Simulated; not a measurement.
The cost of calculations on C5H7F3O

C5H7F3O (SMILES OC1(C(F)(F)F)CCC1) has 16 atoms, and is taken here as neutral and with spin multiplicity 1. A run at the r²SCAN-D4/def2-SVP level (161 basis functions) finished in 2.3 s, on 4 threads of an Arm Neoverse V1. Every run below took under ten seconds.

Neighbour distances include: C–F 1.34 to 1.35 Å, C–O 1.39 Å, C–C 1.53 to 1.55 Å, O–H 0.97 Å. Single points, run with an electronic-structure code. Each run used 4 threads of an Arm Neoverse V1.

Method     Basis                     Energy (hartree)  Wall time  Notes
r²SCAN-D4  def2-SVP (161 functions)  −568.78257        2.3 s      no search from other starts
HF         STO-3G (52 functions)     −559.06478        0.26 s

No ratio is drawn from the two times, since the runs differ in settings.

The r²SCAN-D4/def2-SVP run was launched with:
    dft run input.yaml --threads 4 --pin off --max-ram 7830MiB --events-out events.jsonl --progress --plain --runs-dir runs

Each time is the wall time of a single run on a shared host, where other jobs can slow it. The program was a development build of December 2026, and later builds may differ in speed. Unless noted, its times include a search for a lower state from other starts. The results hold for the settings shown, and need not be converged.
